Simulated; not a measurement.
# How long does RPA@PBE take for Ca7?

Ca7 has 7 atoms, and is taken here with a charge of −1 and with spin multiplicity 2. A run at the RPA@PBE/def2-TZVPD level (252 basis functions) needed 57 s, on 4 threads of an Arm Neoverse V2, building on an earlier run. Every run below took under five minutes.

Neighbour distances: Ca–Ca 3.64 to 3.96 Å. Single points, computed with an electronic-structure code. Settings: def2-TZVPD (252 functions); unrestricted; no search from other starts; started from an earlier run. Hardware for each run: 4 threads of an Arm Neoverse V2.
- PBE (also forces): 91 s; energy −4741.56178 hartree
- BHLYP: 90 s; energy −4743.09422 hartree
- PBE0: 1.9 min; energy −4741.86621 hartree
- MP2 (35 frozen orbitals): 96 s; energy −4738.71015 hartree, correlation energy −1.42229 hartree
- RPA@PBE (35 frozen orbitals): 57 s; energy −4739.58563 hartree, correlation energy −2.44295 hartree

No ratio to PBE is drawn for the higher levels, since the runs differ in settings. The highest filled level lies above zero in at least one run, where the extra charge is then held only by the finite basis. ⟨S²⟩ of the unrestricted determinant reaches 4.31, against 0.75 for a pure spin state.

The RPA@PBE run was launched with `dft run in.yaml --threads 4 --pin off --events-out ev --progress --plain --max-ram 4787MiB`.

Each time is the wall time of a single run on a shared host, where other jobs can slow it. The program was a development build of December 2026, and later builds may differ in speed. The results hold for the settings shown, and need not be converged.
